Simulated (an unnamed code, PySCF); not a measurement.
# C6H6F3: results and run times by method

C6H6F3 (SMILES FC(F)(F)C1[CH+]C=CC1) has 15 atoms, and is taken here with a charge of +1 and with spin multiplicity 1. A run at the CCSD(T)/def2-SVP level (156 basis functions) took 78 s in the unnamed code, on 2 threads of an Intel Xeon Platinum 8488C (Sapphire Rapids).

Neighbour distances: C–F 1.32 to 1.33 Å, C–C 1.38 to 1.56 Å, C–H 1.08 to 1.10 Å. NMR calculations, run with PySCF 2.14.0 (with in-house routines). Settings: density fitting. Each run used 1 thread of an Arm Neoverse V1.
- revPBE (pcseg-1, 156 functions; also field gradients and a triplet excitation): mean C shielding 42.9 ppm, mean H shielding 24.42 ppm, HOMO–LUMO gap 3.44 eV
- PBE0 (def2-SVP, 156 functions): mean C shielding 50.9 ppm, mean H shielding 24.41 ppm, HOMO–LUMO gap 5.54 eV

Another geometry was used too. Neighbour distances: C–F 1.33 to 1.34 Å, C–C 1.39 to 1.55 Å, C–H 1.09 to 1.11 Å. Single points, computed with the unnamed code. Hardware for each run: 2 threads of an Intel Xeon Platinum 8488C (Sapphire Rapids).
- MP2 (def2-TZVPP, 363 functions; 9 frozen orbitals): 17 s; energy −530.62353 hartree, correlation energy −1.66417 hartree
- CCSD(T) (def2-SVP, 156 functions; 9 frozen orbitals): 78 s; energy −529.73776 hartree, correlation energy −1.40889 hartree

No cost ratio is given, since the runs differ in settings.

Neighbour distances: C–F 1.32 to 1.33 Å, C–C 1.38 to 1.56 Å, C–H 1.08 to 1.10 Å. Single point, run with the unnamed code. Settings: def2-SVP (156 functions); no search from other starts. r²SCAN-D4 took 2.5 s on 2 threads of an Intel Xeon Platinum 8488C (Sapphire Rapids). Result: energy −530.81139 hartree.

The CCSD(T)/def2-SVP run was launched with `dft run input.yaml --threads 2 --pin off --max-ram 5220MiB --events-out events.jsonl --progress --plain --runs-dir runs`.

Each time is the wall time of a single run on a shared host, where other jobs can slow it. The unnamed code was a development build of December 2026, and later builds may differ in speed. Unless noted, its times include a search for a lower state from other starts. Results belong to these settings; their convergence is not shown here.
